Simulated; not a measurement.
# What PBE and MP2 cost for ZnAl4

ZnAl4 has 5 atoms, and is taken here with a charge of +1 and with spin multiplicity 2. A run at the MP2/def2-TZVP level (196 basis functions) finished in 5.5 s, on 4 threads of an Arm Neoverse V2, building on an earlier run. Every run below took under a minute.

Neighbour distances: Zn–Al 2.49 Å, Al–Al 2.53 to 2.72 Å. Single points, computed with an electronic-structure code. Settings: def2-TZVP (196 functions); unrestricted; no search from other starts; started from an earlier run. Each run used 4 threads of an Arm Neoverse V2.

| Method | Energy (hartree) | Correlation energy (hartree) | Wall time | Notes |
| --- | --- | --- | --- | --- |
| PBE-D4 | −2748.07362 | – | 16 s | also forces |
| revPBE-D4 | −2748.55718 | – | 12 s |  |
| r²SCAN-D4 | −2748.72357 | – | 28 s |  |
| CAM-B3LYP-D4 | −2748.94336 | – | 22 s |  |
| PBE0-D4 | −2748.15368 | – | 25 s |  |
| r²SCAN0-D4 | −2748.65725 | – | 39 s |  |
| MP2 | −2745.81585 | −0.61413 | 5.5 s | 29 frozen orbitals |

No ratio to PBE-D4 is drawn for the higher levels, since the runs differ in settings. ⟨S²⟩ of the unrestricted determinant reaches 2.26, against 0.75 for a pure spin state.

The MP2 run was launched with `dft run in.yaml --threads 4 --pin off --events-out ev --progress --plain --max-ram 4787MiB`.

Times are wall-clock times, each measured once on a shared host, where other jobs can slow it. The program was a development build of December 2026, and later builds may differ in speed. The results hold for the settings shown, and need not be converged.
